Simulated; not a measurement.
# The cost of calculations on C2H4BeGe

C2H4BeGe (SMILES [BeH-]1[CH]2[CH2][Ge+]12) has 8 atoms, and is taken here as neutral and with spin multiplicity 1. A run at the r²SCAN-D4/def2-SVP level (89 basis functions) took 3.0 s, on 2 threads of an Intel Xeon at 2.5 GHz (Skylake/Cascade Lake).

Neighbour distances include: Ge–C 1.98 to 2.05 Å, Be–Ge 2.55 Å, C–C 1.50 Å, Be–C 1.65 Å. Single points, computed with an electronic-structure code. Each one ran with 2 threads of an Intel Xeon at 2.5 GHz (Skylake/Cascade Lake).
- r²SCAN-D4 (def2-SVP, 89 functions; no search from other starts): 3.0 s; energy −2169.88641 hartree, HOMO–LUMO gap 1.58 eV
- HF (STO-3G, 37 functions): 0.47 s; energy −2143.23977 hartree

No cost ratio is given, since the runs differ in settings.

The r²SCAN-D4/def2-SVP run was launched with `dft run input.yaml --threads 2 --pin off --max-ram 4350MiB --events-out events.jsonl --progress --plain --runs-dir runs`.

Each time is the wall time of a single run on a shared host, where other jobs can slow it. The times of the program are those of a development build of December 2026. Unless noted, its times include a search for a lower state from other starts. Results belong to these settings; their convergence is not shown here.
